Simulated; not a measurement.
# The cost of calculations on C2AlF

C2AlF (SMILES [F][Al]1[C]#[C]1) has 4 atoms, and is taken here as neutral and with spin multiplicity 1. A run at the CCSD(T)/def2-TZVPP level (135 basis functions) finished in 11 s, on 2 threads of an Intel Xeon Platinum 8259CL (Cascade Lake). Every run below took under a minute.

Neighbour distances: Al–F 1.62 Å, Al–C 1.87 Å, C–C 1.27 Å. Single points, run with an electronic-structure code. Settings: def2-TZVPP (135 functions). Each run used 2 threads of an Intel Xeon Platinum 8259CL (Cascade Lake).

| Method | Energy (hartree) | Correlation energy (hartree) | HOMO–LUMO gap (eV) | Wall time | Notes |
| --- | --- | --- | --- | --- | --- |
| PBE-D4 | −418.17630 | – | – | 1.5 s |  |
| r²SCAN-D4 | −418.38969 | – | – | 2.7 s |  |
| B3LYP-D4 | −418.52713 | – | – | 2.1 s |  |
| PBE0-D4 | −418.19473 | – | 5.52 | 2.1 s |  |
| ωB97M-V | −418.45045 | – | – | 6.0 s |  |
| CCSD(T) | −417.75359 | −0.63810 | – | 11 s | 8 frozen orbitals |

With matching settings and hardware, r²SCAN-D4 took about 1.8 times as long as PBE-D4, ωB97M-V about 4.0 times and CCSD(T) about 7.0 times.

The CCSD(T) run was launched with `dft run in.yaml --threads 2 --pin off --events-out ev --progress --plain --max-ram 4352MiB`.

Each time is the wall time of a single run on a shared host, where other jobs can slow it. The times of the program are those of a development build of December 2026. Unless noted, its times include a search for a lower state from other starts. The results hold for the settings shown, and need not be converged.
